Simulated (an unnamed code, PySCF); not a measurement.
# C7H10: results and run times by method

C7H10 (SMILES CC1C=CC=CC1) has 17 atoms, and is taken here as neutral and with spin multiplicity 1. A run at the CCSD(T)/def2-SVP level (148 basis functions) took 93 s in the unnamed code, on 2 threads of an Intel Xeon at 2.5 GHz (Skylake/Cascade Lake).

Neighbour distances: C–C 1.35 to 1.54 Å, C–H 1.09 to 1.11 Å. Single points, run with the unnamed code. Each one ran with 2 threads of an Intel Xeon at 2.5 GHz (Skylake/Cascade Lake).

| Method | Basis | Energy (hartree) | Correlation energy (hartree) | Wall time | Notes |
| --- | --- | --- | --- | --- | --- |
| MP2 | def2-TZVPP (357 functions) | −272.11547 | −1.15211 | 55 s | 7 frozen orbitals |
| CCSD(T) | def2-SVP (148 functions) | −271.73058 | −1.05911 | 93 s | 7 frozen orbitals |

No ratio is drawn from the two times, since the runs differ in settings.

Another geometry was used too. Neighbour distances: C–C 1.34 to 1.53 Å, C–H 1.09 to 1.11 Å. Single points, run with PySCF 2.14.0 (with in-house routines). Settings: ma-def2-SVP (176 functions); density fitting. Hardware for each run: 1 thread of an Arm Neoverse V2.

| Method | Energy (hartree) | HOMO–LUMO gap (eV) | Dipole (D) |
| --- | --- | --- | --- |
| LDA | −269.99677 | 3.42 | 0.54 |
| ωB97X-D3(BJ) | −272.69670 | 9.68 | 0.49 |

Another geometry was used too. Neighbour distances: C–C 1.33 to 1.53 Å, C–H 1.08 to 1.10 Å. Single point, computed with the unnamed code. Settings: def2-SVP (148 functions); no search from other starts. r²SCAN-D4 took 5.4 s on 2 threads of an Intel Xeon at 2.5 GHz (Skylake/Cascade Lake). Result: energy −272.36423 hartree, HOMO–LUMO gap 3.84 eV.

The CCSD(T)/def2-SVP run was launched with `dft run input.yaml --threads 2 --pin off --max-ram 5220MiB --events-out events.jsonl --progress --plain --runs-dir runs`.

Times are wall-clock times, each measured once on a shared host, where other jobs can slow it. The times of the unnamed code are those of a development build of December 2026. Unless noted, its times include a search for a lower state from other starts. The results hold for the settings shown, and need not be converged.
